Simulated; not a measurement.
# What r²SCAN and CCSD(T) cost for C4H8BClO

C4H8BClO (SMILES BC1OCCC1Cl) has 15 atoms, and is taken here as neutral and with spin multiplicity 1. A run at the CCSD(T)/def2-SVP level (142 basis functions) needed 15 s, on 2 threads of an Intel Xeon 6975P-C (Granite Rapids). Every run below took under a minute.

Neighbour distances include: C–Cl 1.83 Å, C–O 1.39 to 1.43 Å, C–C 1.53 to 1.54 Å, B–C 1.52 Å. Single points, run with an electronic-structure code. Each one ran with 2 threads of an Intel Xeon 6975P-C (Granite Rapids).

| Method | Basis | Energy (hartree) | Correlation energy (hartree) | Wall time | Notes |
| --- | --- | --- | --- | --- | --- |
| MP2 | def2-TZVPP (340 functions) | −716.43229 | −1.20255 | 9.3 s | 11 frozen orbitals |
| CCSD(T) | def2-SVP (142 functions) | −715.84208 | −1.05842 | 15 s | 11 frozen orbitals |

No ratio is drawn from the two times, since the runs differ in settings.

Another geometry was used too. Neighbour distances include: C–Cl 1.78 Å, C–O 1.41 to 1.42 Å, C–C 1.53 to 1.55 Å, B–C 1.57 Å. Single point, run with an electronic-structure code. Settings: def2-SVP (142 functions); no search from other starts. r²SCAN-D4 took 1.8 s on 2 threads of an Intel Xeon 6975P-C (Granite Rapids). Result: energy −716.95160 hartree, HOMO–LUMO gap 4.04 eV.

The CCSD(T)/def2-SVP run was launched with `dft run input.yaml --threads 2 --pin off --max-ram 5220MiB --events-out events.jsonl --progress --plain --runs-dir runs`.

Each time is the wall time of a single run on a shared host, where other jobs can slow it. The program was a development build of December 2026, and later builds may differ in speed. Unless noted, its times include a search for a lower state from other starts. The results hold for the settings shown, and need not be converged.
